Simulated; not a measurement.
# The cost of calculations on Hf2Si

Hf2Si has 3 atoms, and is taken here as neutral and with spin multiplicity 5, which need not be its ground state. A run at the CCSD(T)/def2-TZVPP level (154 basis functions) needed 81 s, on 2 threads of an Arm Neoverse V2, building on an earlier run. Every run below took under five minutes.

Neighbour distances: Hf–Hf 2.66 Å, Hf–Si 2.50 to 2.54 Å. Single points, computed with an electronic-structure code. Settings: unrestricted; no search from other starts; core potential; started from an earlier run. Each one ran with 2 threads of an Arm Neoverse V2.

| Method | Basis | Energy (hartree) | Correlation energy (hartree) | Wall time | Notes |
| --- | --- | --- | --- | --- | --- |
| LDA | def2-TZVP (117 functions) | −383.96293 | – | 2.2 s |  |
| PBE-D4 | def2-TZVP (117 functions) | −385.23841 | – | 5.5 s |  |
| r²SCAN-D4 | def2-TZVP (117 functions) | −385.33415 | – | 24 s |  |
| HSE06-D4 | def2-TZVP (117 functions) | −385.16510 | – | 6.5 s |  |
| ωB97M-V | def2-TZVP (117 functions) | −385.10446 | – | 74 s |  |
| ωB97X-V | def2-TZVP (117 functions) | −385.15528 | – | 59 s |  |
| MP2 | def2-TZVP (117 functions) | −384.26078 | −0.59707 | 2.3 s | 5 frozen orbitals |
| RPA@PBE | def2-TZVP (117 functions) | −384.59260 | −1.02171 | 7.5 s | 5 frozen orbitals |
| CCSD(T) | def2-TZVPP (154 functions) | −384.42105 | −0.75390 | 81 s | 5 frozen orbitals |

No ratio to PBE-D4/def2-TZVP is drawn for the higher levels, because of different settings or a start from an earlier run. ⟨S²⟩ of the unrestricted determinant reaches 6.93, against 6.00 for a pure spin state. The T1 diagnostic reaches 0.094, so coupled cluster is less dependable here than usual.

The CCSD(T)/def2-TZVPP run was launched with `dft run in.yaml --threads 2 --pin off --events-out ev --progress --plain --max-ram 4352MiB`.

Times are wall-clock times, each measured once on a shared host, where other jobs can slow it. The times of the program are those of a development build of December 2026. Results belong to these settings; their convergence is not shown here.
